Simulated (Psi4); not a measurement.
# CH4BN at 2 levels of theory: results, times and hardware

CH4BN (SMILES [BH2-]C=N) has 7 atoms, and is taken here with a charge of −1 and with spin multiplicity 4, which need not be its ground state. A run at the CAM-B3LYP/aug-cc-pVDZ level (105 basis functions) took 46 s in Psi4, on 1 thread of an Intel Xeon 6975P-C (Granite Rapids). Every run below took under a minute.

Neighbour distances include: C–N 1.34 Å, B–C 1.49 Å, N–H 1.03 Å, C–H 1.12 Å. Single points, run with Psi4 1.11. Settings: aug-cc-pVDZ (105 functions); unrestricted. Hardware for each run: 1 thread of an Intel Xeon 6975P-C (Granite Rapids).

| Method | Energy (hartree) | Wall time |
| --- | --- | --- |
| CAM-B3LYP | −119.88642 | 46 s |
| ωB97X | −119.91291 | 47 s |

No cost ratio is given, since the runs differ in settings. The highest filled level lies above zero in at least one run, where the extra charge is then held only by the finite basis.

The CAM-B3LYP run was launched with `psi4 -n 1 job.dat job.out`.

Times are wall-clock times, each measured once on a host shared with other jobs, which makes it rough. The results hold for the settings shown, and need not be converged.
